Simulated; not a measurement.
# What PBE and CCSD(T) cost for SiH3OClF

SiH3OClF has 7 atoms, and is taken here with a charge of +1 and with spin multiplicity 1. A run at the CCSD(T)/def2-TZVPP level (188 basis functions) took 65 s, on 2 threads of an Arm Neoverse V1. Every run below took under five minutes.

Neighbour distances include: Si–Cl 2.32 Å, Si–F 1.56 Å, Si–O 1.57 Å, Cl–H 1.30 Å. Single points, computed with an electronic-structure code. Settings: def2-TZVPP (188 functions). Each one ran with 2 threads of an Arm Neoverse V1.

| Method | Energy (hartree) | Correlation energy (hartree) | HOMO–LUMO gap (eV) | Wall time | Notes |
| --- | --- | --- | --- | --- | --- |
| PBE-D4 | −925.98342 | – | – | 2.1 s |  |
| r²SCAN-D4 | −926.36245 | – | – | 4.9 s |  |
| B3LYP-D4 | −926.53683 | – | – | 3.2 s |  |
| PBE0-D4 | −926.04692 | – | 10.00 | 2.9 s |  |
| ωB97M-V | −926.40453 | – | – | 11 s |  |
| CCSD(T) | −925.28818 | −0.85110 | – | 65 s | 12 frozen orbitals |

With matching settings and hardware, r²SCAN-D4 took about 2.4 times as long as PBE-D4, ωB97M-V about 5.1 times and CCSD(T) about 32 times.

The CCSD(T) run was launched with `dft run in.yaml --threads 2 --pin off --events-out ev --progress --plain --max-ram 4352MiB`.

Each time is the wall time of a single run on a host shared with other jobs, which makes it rough. The times of the program are those of a development build of December 2026. Unless noted, its times include a search for a lower state from other starts. Results belong to these settings; their convergence is not shown here.
